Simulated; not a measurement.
# What PBE and r²SCAN cost for TiH3

The system is a crystal of composition TiH3. A run at the r²SCAN level (8 atoms, 12×12×8 k mesh) finished in 18 s, on 4 threads of an Intel Xeon Platinum 8488C (Sapphire Rapids). Every run below took under a minute.

Cell: 8 atoms, space group P6_3/mmc, edges of 3.165, 3.165 and 5.585 Å, angles of 90°, 90° and 120°, 6.06 Å³ per atom. Single points with forces and stress, run with an electronic-structure code. Settings: no spin polarisation.
- PBE (plane waves to 420 eV with PAW; 9×9×4 mesh): 1.4 s on 1 thread of an Intel Xeon Platinum 8488C (Sapphire Rapids); no gap, pressure 0.0 GPa, largest force 0.001 eV/Å
- r²SCAN (plane waves to 500 eV with PAW; 12×12×8 mesh; also bands on a path, DOS, Bader charges and populations): 18 s on 4 threads of an Intel Xeon Platinum 8488C (Sapphire Rapids); no gap, pressure −1.6 GPa, largest force 0.049 eV/Å

No ratio is drawn from the two times, since the runs differ in hardware and settings.

The r²SCAN run was launched with `dft run input.yaml --threads 4 --pin off --max-ram 8192MiB --backend cpu --events-out ev --progress --plain --runs-dir out`.

Each time is the wall time of a single run on a host shared with other jobs, which makes it rough. The program was a development build of December 2026, and later builds may differ in speed. Results belong to these settings; their convergence is not shown here.
